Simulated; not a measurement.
# How long does r²SCAN take for B2SiH2OF?

B2SiH2OF has 7 atoms, and is taken here as neutral and with spin multiplicity 2. A run at the r²SCAN-D4/def2-SVP level (84 basis functions) needed 11 s, on 1 thread of an Arm Neoverse N1. Every run below took under a minute.

Neighbour distances include: B–Si 1.94 to 1.98 Å, B–O 1.33 to 1.44 Å, B–B 1.91 Å, F–H 0.97 Å. No bond of normal length joins B2SiHO and HF, which come within 1.52 Å. Single points, run with an electronic-structure code. Settings: unrestricted. Each run used 1 thread of an Arm Neoverse N1.

| Method | Basis | Energy (hartree) | Wall time | Notes |
| --- | --- | --- | --- | --- |
| r²SCAN-D4 | def2-SVP (84 functions) | −514.95449 | 11 s | no search from other starts |
| HF | STO-3G (31 functions) | −507.24783 | 1.3 s |  |

No ratio is drawn from the two times, since the runs differ in settings.

The r²SCAN-D4/def2-SVP run was launched with `dft run input.yaml --threads 1 --pin off --max-ram 2610MiB --events-out events.jsonl --progress --plain --runs-dir runs`.

Times are wall-clock times, each measured once on a host shared with other jobs, which makes it rough. The program was a development build of December 2026, and later builds may differ in speed. Unless noted, its times include a search for a lower state from other starts. The results hold for the settings shown, and need not be converged.
